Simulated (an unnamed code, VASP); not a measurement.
# Si8O16F: results and run times by method

The system is a supercell of composition Si8O16F. A run at the HSE06 level (25 atoms, 1×1×1 shifted k mesh) took 12 s in the unnamed code, on 8 threads of an Intel Xeon 6975P-C (Granite Rapids).

Cell: 25 atoms, edges of 8.726, 8.726 and 7.186 Å, angles of 65.7°, 65.7° and 48.6°, 14.65 Å³ per atom. Single points with forces, computed with the unnamed code. Settings: spin-polarised; total moment held. Each one ran with 8 threads of an Intel Xeon 6975P-C (Granite Rapids).
- LDA (plane waves to 420 eV with PAW (an earlier set); 1×1×1 shifted mesh): 1.3 s; gap 0.98 eV, largest force 0.348 eV/Å, net moment 1.00 μB
- PBE (plane waves to 420 eV with PAW (an earlier set); 2×2×2 shifted mesh): 3.1 s; gap 1.23 eV, largest force 0.030 eV/Å, net moment 1.00 μB
- r²SCAN (plane waves to 500 eV with PAW (an earlier set); 1×1×1 shifted mesh): 2.9 s; gap 1.90 eV, largest force 0.295 eV/Å, net moment 1.00 μB
- HSE06 (plane waves to 420 eV with PAW (an earlier set); 1×1×1 shifted mesh): 12 s; gap 3.46 eV, largest force 0.364 eV/Å, net moment 1.00 μB

No ratio to PBE is drawn for r²SCAN or HSE06, since the runs differ in settings. From LDA to HSE06 the gap goes from 0.98 to 3.46 eV.

Cell: 25 atoms, edges of 8.726, 8.726 and 7.186 Å, angles of 65.7°, 65.7° and 48.6°, 14.65 Å³ per atom. Its atoms' positions may differ from those above. Single points with forces, stress and populations, computed with VASP 6.6.1. Settings: a 1×1×1 k mesh; spin-polarised; total moment held.
- PBE (plane waves to 520 eV with PAW (F, O, Si)): pressure 0.8 GPa, largest force 0.045 eV/Å, net moment 1.00 μB
- r²SCANh (plane waves to 580 eV with PAW (F, O, Si); PRECFOCK = Fast): pressure −5.0 GPa, largest force 0.439 eV/Å, net moment 1.00 μB

The HSE06 run was launched with `dft run input.yaml --threads 8 --pin off --max-ram 18841MiB --backend cpu --events-out ev --progress --plain --runs-dir out`.

Times are wall-clock times, each measured once on a host shared with other jobs, which makes it rough. The unnamed code was a development build of December 2026, and later builds may differ in speed. With spin, its times can include a search for a lower state. Gaps lie between the cell's highest filled and lowest empty level on the k mesh. The 1×1×1 mesh is coarse, and a denser one would cost more. Results belong to these settings; their convergence is not shown here.
